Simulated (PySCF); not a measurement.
# What PBE0 and B3LYP cost for CH10GeO2Si2

CH10GeO2Si2 (SMILES CO[SiH2][SiH](O)[GeH3]) has 16 atoms, and is taken here as neutral and with spin multiplicity 1. A TDDFT calculation at the B3LYP/def2-SVPD level (232 basis functions) needed 1.8 min in PySCF, on 1 thread of an Arm Neoverse N1.

Neighbour distances include: Ge–Si 2.35 Å, Si–Si 2.30 Å, Si–O 1.63 to 1.64 Å, C–O 1.39 Å. TDDFT calculation with polarisability and fields on a grid, computed with PySCF 2.14.0 (with in-house routines). Settings: def2-SVPD (232 functions); density fitting. B3LYP (8 singlets and 3 triplets) took 1.8 min on 1 thread of an Arm Neoverse N1. Result: lowest singlet excitation 5.25 eV, HOMO–LUMO gap 6.25 eV.

The geometry is the same as above. NMR calculation with field gradients and fields on a grid, run with PySCF 2.14.0 (with in-house routines). Settings: pcSseg-1 (190 functions); density fitting. PBE0 took 65 s on 1 thread of an Arm Neoverse N1. Result: mean C shielding 130.7 ppm, mean H shielding 28.04 ppm, HOMO–LUMO gap 6.69 eV.

Each time is the wall time of a single run on a host shared with other jobs, which makes it rough. The results hold for the settings shown, and need not be converged.
